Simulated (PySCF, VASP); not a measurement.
# Timings for CHF3S: G₀W₀@PBE0 and more

The system is CHF3S in a periodic box. A run at the G₀W₀@PBE0 level (6 atoms, 1×1×1 k mesh) needed 30 s in PySCF, on 2 threads of an Intel Xeon at 2.7 GHz, building on an earlier run.

Cell: 6 atoms, edges of 12.000 Å, angles of 90°. Single points, run with PySCF 2.14.0. Settings: Gaussian basis 6-31g* (all-electron); a 1×1×1 k mesh; no spin polarisation; integrals read from an earlier run. Hardware for each run: 2 threads of an Intel Xeon at 2.7 GHz.

| Method | Gap (eV) | Correlation energy (eV/atom) | Wall time | Notes |
| --- | --- | --- | --- | --- |
| RPA@PBE | – | −5.014 | 44 s | 9 frozen bands; time includes a second solve with a finite-size correction |
| G₀W₀@PBE0 | 12.71 | – | 30 s | 9 frozen bands |

No cost ratio is given, because of a start from an earlier run. The 12.71 eV of G₀W₀@PBE0 is a quasiparticle gap; its starting point has 7.87 eV.

Cell: 6 atoms, edges of 12.000 Å, angles of 90°. Its atoms' positions may differ from those above. Single point with forces and stress, run with VASP 6.6.1. Settings: plane waves to 520 eV with PAW (C, F, H, S); a 1×1×1 k mesh; no spin polarisation. PBE result: gap 5.36 eV, largest force 1.401 eV/Å.

The forces show that the atoms are well away from equilibrium.

The G₀W₀@PBE0 run was launched with `OMP_NUM_THREADS=2 python -u run.py > log`.

Each time is the wall time of a single run on a shared host, where other jobs can slow it. Gaps lie between the cell's highest filled and lowest empty level on the k mesh. Results belong to these settings; their convergence is not shown here.
